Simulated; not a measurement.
# The cost of calculations on AlSi2H5

AlSi2H5 has 8 atoms, and is taken here as neutral and with spin multiplicity 1. A run at the r²SCAN-D4/def2-SVP level (79 basis functions) finished in 3.9 s, on 1 thread of an Intel Xeon at 2.5 GHz (Skylake/Cascade Lake). Every run below took under ten seconds.

Neighbour distances: Al–Si 2.44 Å, Si–H 1.49 Å, Al–H 1.67 Å. Single points, run with an electronic-structure code. Each run used 1 thread of an Intel Xeon at 2.5 GHz (Skylake/Cascade Lake).

| Method | Basis | Energy (hartree) | Wall time | Notes |
| --- | --- | --- | --- | --- |
| r²SCAN-D4 | def2-SVP (79 functions) | −823.98866 | 3.9 s | no search from other starts |
| HF | STO-3G (32 functions) | −812.93991 | 0.53 s |  |

No cost ratio is given, since the runs differ in settings.

The r²SCAN-D4/def2-SVP run was launched with `dft run input.yaml --threads 1 --pin off --max-ram 2610MiB --events-out events.jsonl --progress --plain --runs-dir runs`.

Times are wall-clock times, each measured once on a shared host, where other jobs can slow it. The program was a development build of December 2026, and later builds may differ in speed. Unless noted, its times include a search for a lower state from other starts. The results hold for the settings shown, and need not be converged.
